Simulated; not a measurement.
Timings for C3H9NaSi: HF and r²SCAN

C3H9NaSi has 14 atoms, and is taken here as neutral and with spin multiplicity 1. A run at the r²SCAN-D4/def2-SVP level (120 basis functions) needed 6.0 s, on 2 threads of an Intel Xeon at 2.5 GHz (Skylake/Cascade Lake). Every run below took under ten seconds.

Neighbour distances include: Na–Si 2.85 Å, Si–C 1.91 Å, Na–C 2.81 to 2.87 Å, C–C 1.52 Å. Single points, computed with an electronic-structure code. Hardware for each run: 2 threads of an Intel Xeon at 2.5 GHz (Skylake/Cascade Lake).

Method     Basis                     Energy (hartree)  Wall time  Notes
r²SCAN-D4  def2-SVP (120 functions)  −571.01622        6.0 s      no search from other starts
HF         STO-3G (42 functions)     −562.74436        0.62 s

No ratio is drawn from the two times, since the runs differ in settings.

The r²SCAN-D4/def2-SVP run was launched with:
    dft run input.yaml --threads 2 --pin off --max-ram 4350MiB --events-out events.jsonl --progress --plain --runs-dir runs

Each time is the wall time of a single run on a host shared with other jobs, which makes it rough. The times of the program are those of a development build of December 2026. Unless noted, its times include a search for a lower state from other starts. Results belong to these settings; their convergence is not shown here.
